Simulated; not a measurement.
# Timings for Cu32ZnI32: PBEsol and r²SCAN

The system is a supercell of composition Cu32ZnI32. A run at the r²SCAN level (65 atoms, 1×1×1 shifted k mesh) finished in 15 s, on one NVIDIA H100 GPU and 4 threads of an AMD EPYC 7R13 (Zen 3). Every run below took under a minute.

Cell: 65 atoms, edges of 11.882 Å, angles of 90°, 25.81 Å³ per atom. Single point with forces, populations and analysis of states, computed with an electronic-structure code. Settings: plane waves to 500 eV with PAW; a 1×1×1 shifted k mesh; no spin polarisation; symmetry off. r²SCAN took 15 s on one NVIDIA H100 GPU and 4 threads of an AMD EPYC 7R13 (Zen 3). Result: gap 1.54 eV, largest force 0.063 eV/Å.

Starting cell: 65 atoms, edges of 11.882 Å, angles of 90°, 25.81 Å³ per atom. Its atoms' positions may differ from those above. Relaxation of the atoms, run with an electronic-structure code. Further output: populations and fields on a grid. Settings: plane waves to 420 eV with PAW; a 1×1×1 shifted k mesh; no spin polarisation; symmetry off. PBEsol took 57 s on one NVIDIA H100 GPU and 4 threads of an AMD EPYC 7R13 (Zen 3). Result: gap 1.23 eV.

The r²SCAN run was launched with `dft run in.yaml --threads 4 --pin off --max-ram 42750MiB --runs-dir r --events-out ev --progress --plain --backend cuda --devices 0, --max-vram 37GiB`.

Each time is the wall time of a single run on a shared host, where other jobs can slow it. Other jobs may have used the GPU too. The program was a development build of December 2026, and later builds may differ in speed. Gaps lie between the cell's highest filled and lowest empty level on the k mesh. The results hold for the settings shown, and need not be converged.
